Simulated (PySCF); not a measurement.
# What KT3 and PBE0 cost for C10H8BrClN2

C10H8BrClN2 (SMILES Cn1nc(-c2ccc(Br)cc2)cc1Cl) has 22 atoms, and is taken here as neutral and with spin multiplicity 1. An NMR calculation at the PBE0/pcSseg-2 level (650 basis functions) finished in 57 s in PySCF, on 2 threads of an Arm Neoverse V2.

Neighbour distances include: C–Br 1.89 Å, C–Cl 1.71 Å, N–N 1.33 Å, C–N 1.33 to 1.44 Å. NMR calculations, run with PySCF 2.14.0 (with in-house routines). Settings: pcSseg-2 (650 functions); density fitting. Each one ran with 2 threads of an Arm Neoverse V2.
- KT3: 26 s; mean C shielding 63.0 ppm, mean H shielding 25.36 ppm, HOMO–LUMO gap 3.64 eV
- PBE0: 57 s; mean C shielding 55.4 ppm, mean H shielding 25.05 ppm, HOMO–LUMO gap 5.34 eV

No ratio is drawn from the two times, since the runs differ in settings.

Times are wall-clock times, each measured once on a shared host, where other jobs can slow it. The results hold for the settings shown, and need not be converged.
